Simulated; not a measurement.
# The cost of calculations on CoTe2

The system is a crystal of composition CoTe2. A run at the r²SCAN level (3 atoms, 15×15×8 k mesh) needed 2.8 min, on 1 thread of an AMD EPYC 9R45 (Zen 5). Every run below took under five minutes.

Cell: 3 atoms, space group P-3m1, edges of 3.739, 3.739 and 5.343 Å, angles of 90°, 90° and 120°, 21.57 Å³ per atom. Single points with forces and stress, computed with an electronic-structure code. Settings: a 15×15×8 k mesh.
- PBE-D3(BJ) (plane waves to 520 eV with PAW; no spin polarisation): 22 s on 2 threads of an Intel Xeon Platinum 8259CL (Cascade Lake); no gap, pressure 0.0 GPa, largest force 0.001 eV/Å
- PBEsol (plane waves to 420 eV with PAW; no spin polarisation; also bands on a path, DOS, Bader charges, populations and fields on a grid): 48 s on 1 thread of an AMD EPYC 9R45 (Zen 5); no gap, pressure −1.0 GPa, largest force 0.250 eV/Å
- r²SCAN (plane waves to 500 eV with PAW; spin-polarised; also bands on a path, DOS, Bader charges, populations and fields on a grid): 2.8 min on 1 thread of an AMD EPYC 9R45 (Zen 5); no gap, pressure 2.7 GPa, largest force 0.202 eV/Å

No ratio to PBE-D3(BJ) is drawn for r²SCAN, since the runs differ in hardware and settings.

The r²SCAN run was launched with `dft run input.yaml --threads 1 --pin off --max-ram 2560MiB --backend cpu --events-out ev --progress --plain --runs-dir out`.

Each time is the wall time of a single run on a shared host, where other jobs can slow it. The times of the program are those of a development build of December 2026. With spin, its times can include a search for a lower state. Some runs may not have reached the lowest state. The results hold for the settings shown, and need not be converged.
